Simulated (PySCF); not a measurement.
# C7H12O at 2 levels of theory: results, times and hardware

C7H12O (SMILES CC(C)=C(C)CC=O) has 20 atoms, and is taken here as neutral and with spin multiplicity 1. An NMR calculation at the PBE0/pcSseg-1 level (196 basis functions) took 29 s in PySCF, on 1 thread of an AMD EPYC 7B13 (Zen 3). Every run below took under a minute.

Neighbour distances: C–O 1.20 Å, C–C 1.33 to 1.52 Å, C–H 1.09 to 1.11 Å. NMR calculations with field gradients, run with PySCF 2.14.0 (with in-house routines). Settings: density fitting. Each run used 1 thread of an AMD EPYC 7B13 (Zen 3).
- KT3 (pcSseg-0, 96 functions; also a triplet excitation): 14 s; mean C shielding 109.3 ppm, mean H shielding 30.50 ppm, HOMO–LUMO gap 3.75 eV
- PBE0 (pcSseg-1, 196 functions): 29 s; mean C shielding 102.5 ppm, mean H shielding 28.97 ppm, HOMO–LUMO gap 5.90 eV

No ratio is drawn from the two times, since the runs differ in settings.

Times are wall-clock times, each measured once on a shared host, where other jobs can slow it. Results belong to these settings; their convergence is not shown here.
